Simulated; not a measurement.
Timings for Cd17Te15: PBE, HSE06 and more

The system is a supercell of composition Cd17Te15 with a charge of −1 per cell. A run at the HSE06 level (32 atoms, 1×1×1 shifted k mesh) finished in 1.8 min, on one NVIDIA H100 GPU and 2 threads of an AMD EPYC 7R13 (Zen 3), building on an earlier run. Every run below took under five minutes.

Cell: 32 atoms, edges of 11.356 Å, angles of 109.5°, 35.23 Å³ per atom. Single points with forces, computed with an electronic-structure code. Settings: a 1×1×1 shifted k mesh; spin-polarised; total moment held. Each one ran with one NVIDIA H100 GPU and 2 threads of an AMD EPYC 7R13 (Zen 3).

Method  Basis                         Gap (eV)  Largest force (eV/Å)  Net moment (μB)  Wall time  Notes
PBE     PAW (an earlier set), 550 eV  0.24      0.025                 1.00             13 s
r²SCAN  PAW (an earlier set), 500 eV  0.51      0.110                 1.00             9.9 s
HSE06   PAW (an earlier set), 420 eV  –         0.118                 –                1.8 min    started from an earlier run; also populations, field gradients and analysis of states

No ratio to PBE is drawn for r²SCAN or HSE06, since the runs differ in settings. At one k point in this cell, the results of HSE06 may be off.

Each time is the wall time of a single run on a shared host, where other jobs can slow it. Other jobs may have used the GPU too. The times of the program are those of a development build of December 2026. With spin, its times can include a search for a lower state. Gaps lie between the cell's highest filled and lowest empty level on the k mesh. The results hold for the settings shown, and need not be converged.
